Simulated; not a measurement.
SiPNH2O at 2 levels of theory: results, times and hardware

SiPNH2O (SMILES O=[Si]=NP) has 6 atoms, and is taken here as neutral and with spin multiplicity 1. A run at the r²SCAN-D4/def2-SVP level (74 basis functions) needed 3.6 s, on 1 thread of an AMD EPYC (Zen 3). Every run below took under ten seconds.

Neighbour distances: P–N 1.72 Å, Si–O 1.50 Å, Si–N 1.61 Å, P–H 1.41 to 1.42 Å. Single points, computed with an electronic-structure code. Hardware for each run: 1 thread of an AMD EPYC (Zen 3).

Method     Basis                    Energy (hartree)  Wall time  Notes
r²SCAN-D4  def2-SVP (74 functions)  −761.56217        3.6 s      no search from other starts
HF         STO-3G (30 functions)    −751.09795        0.60 s

No cost ratio is given, since the runs differ in settings.

The r²SCAN-D4/def2-SVP run was launched with:
    dft run input.yaml --threads 1 --pin off --max-ram 2610MiB --events-out events.jsonl --progress --plain --runs-dir runs

Each time is the wall time of a single run on a host shared with other jobs, which makes it rough. The times of the program are those of a development build of December 2026. Unless noted, its times include a search for a lower state from other starts. The results hold for the settings shown, and need not be converged.
